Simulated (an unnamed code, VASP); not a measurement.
Timings for As: PBE, G₀W₀@PBE and more

The system is a crystal of composition As. A run at the G₀W₀@PBE level (2 atoms, 4×4×4 k mesh) took 2.5 min in the unnamed code, on 4 threads of an Intel Xeon at 2.7 GHz.

Cell: 2 atoms, space group R-3m, edges of 4.131 Å, angles of 54.2°, 21.53 Å³ per atom. Single points, run with the unnamed code. Settings: no spin polarisation.

Method    Basis              k mesh  Gap (eV)  Pressure (GPa)  Largest force (eV/Å)  Wall time  Hardware                                               Notes
PBE       all-electron LAPW  5×5×5   0.08      3.4             0.241                 5.0 s      1 thread, Intel Xeon Platinum 8488C (Sapphire Rapids)  also forces and stress
r²SCAN    PAW, 500 eV        5×5×5   0.15      1.6             0.031                 1.6 s      2 threads, Arm Neoverse V2                             also forces, stress and fields on a grid
HF        PAW, 420 eV        5×5×5   3.14      5.7             0.911                 14 s       1 × NVIDIA H100 + 2 threads, AMD EPYC 7R13 (Zen 3)     also forces and stress
B3LYP     PAW, 420 eV        5×5×5   0.58      5.7             0.001                 13 s       1 × NVIDIA H100 + 2 threads, AMD EPYC 7R13 (Zen 3)     also forces and stress
HSE06     PAW, 420 eV        5×5×5   –         0.6             0.017                 53 s       1 × NVIDIA H100 + 2 threads, AMD EPYC 7R13 (Zen 3)     also forces, stress and bands on a path
PBE0      PAW, 420 eV        5×5×5   0.66      0.6             0.036                 13 s       1 × NVIDIA H100 + 2 threads, AMD EPYC 7R13 (Zen 3)     also forces and stress
PBE0      PAW, 420 eV        6×6×6   none      0.8             0.006                 37 s       1 × NVIDIA H100 + 2 threads, AMD EPYC 7R13 (Zen 3)     also forces and stress
G₀W₀@PBE  PAW, 500 eV        4×4×4   0.24      –               –                     2.5 min    4 threads, Intel Xeon at 2.7 GHz                       269 empty bands; screening to 300 eV; contour deformation

No ratio to PBE is drawn for the higher levels, since the runs differ in hardware and settings. The 0.24 eV of G₀W₀@PBE is a quasiparticle gap; its starting point has 0.10 eV.

The starting cell is the same as above. Relaxations of cell and atoms, run with the unnamed code. Settings: no spin polarisation.

Method      Basis        k mesh    Relaxed volume (Å³/atom)  Gap (eV)  Wall time  Hardware                                            Notes
PBE-D3(BJ)  PAW, 420 eV  8×8×8     20.92                     none      11 s       2 threads, Intel Xeon at 2.7 GHz                    also fields on a grid
r²SCAN      PAW, 500 eV  10×10×10  28.22                     0.64      1.9 min    1 thread, Intel Xeon 6975P-C (Granite Rapids)
HSE06       PAW, 420 eV  5×5×5     21.59                     0.24      71 s       1 × NVIDIA H100 + 2 threads, AMD EPYC 7R13 (Zen 3)

No ratio to PBE-D3(BJ) is drawn for r²SCAN or HSE06, since the runs differ in hardware and settings.

The cell is the same as at the start above. Single points, computed with VASP 6.6.1. Settings: no spin polarisation.

Method    Basis                k mesh  Gap (eV)  Pressure (GPa)  Largest force (eV/Å)  Hardware                                               Notes
PBE       PAW (As), 520 eV     9×9×9   none      4.0             0.489                 1 MPI rank, Intel Xeon Platinum 8259CL (Cascade Lake)  also forces and stress
r²SCAN    PAW (As), 520 eV     9×9×9   none      2.0             0.193                 1 MPI rank, Intel Xeon Platinum 8259CL (Cascade Lake)  also forces and stress
HF        PAW (As), 520 eV     5×5×5   3.48      3.0             1.077                 1 MPI rank, Intel Xeon Platinum 8259CL (Cascade Lake)  also forces, stress and fields on a grid
PBE0      PAW (As), 520 eV     6×6×6   none      0.4             0.012                 1 MPI rank, Intel Xeon Platinum 8259CL (Cascade Lake)  also forces and stress
G₀W₀@PBE  PAW (As_GW), 500 eV  4×4×4   0.23      –               –                     1 MPI rank, Intel Xeon (Emerald Rapids)                274 bands; screening to 200 eV; PRECFOCK = Fast

The 0.23 eV of G₀W₀@PBE is a quasiparticle gap; its starting point has 0.07 eV.

The G₀W₀@PBE (unnamed code) run was launched with:
    dft run input.yaml --threads 4 --pin off --max-ram 12288MiB --backend cpu --events-out ev --progress --plain --runs-dir out

Times are wall-clock times, each measured once on a host shared with other jobs, which makes it rough. Other jobs may have used the GPU too. The unnamed code was a development build of December 2026, and later builds may differ in speed. Gaps are read on the k mesh, which can miss the band edges. The results hold for the settings shown, and need not be converged.
